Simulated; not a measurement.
# The cost of calculations on Ga47O71

The system is a supercell of composition Ga47O71. A run at the r²SCAN level (118 atoms, 1×1×1 shifted k mesh) finished in 11 s, on one NVIDIA GB200 GPU and 8 threads of an Arm Neoverse V2.

Cell: 118 atoms, edges of 12.277, 9.142 and 11.621 Å, angles of 90°, 103.7° and 90°, 10.74 Å³ per atom. Single point with forces, populations and analysis of states, computed with an electronic-structure code. Settings: plane waves to 500 eV with PAW; a 1×1×1 shifted k mesh; spin-polarised; symmetry off. r²SCAN took 11 s on one NVIDIA GB200 GPU and 8 threads of an Arm Neoverse V2. Result: gap 0.02 eV, largest force 0.261 eV/Å, net moment 1.00 μB.

Starting cell: 118 atoms, edges of 12.277, 9.142 and 11.621 Å, angles of 90°, 103.7° and 90°, 10.74 Å³ per atom. Its atoms' positions may differ from those above. Relaxation of the atoms, run with an electronic-structure code. Further output: populations. Settings: plane waves to 420 eV with PAW; a 1×1×1 shifted k mesh; spin-polarised; symmetry off. PBEsol took 10 s on one NVIDIA GB200 GPU and 8 threads of an Arm Neoverse V2. Result: gap 0.11 eV, net moment 1.00 μB.

The r²SCAN run was launched with `dft run in.yaml --threads 8 --pin off --max-ram 118750MiB --runs-dir r --events-out ev --progress --plain --backend cuda --devices 0, --max-vram 170GiB`.

Times are wall-clock times, each measured once on a shared host, where other jobs can slow it. Other jobs may have used the GPU too. The program was a development build of December 2026, and later builds may differ in speed. With spin, its times can include a search for a lower state. Gaps lie between the cell's highest filled and lowest empty level on the k mesh. The results hold for the settings shown, and need not be converged.
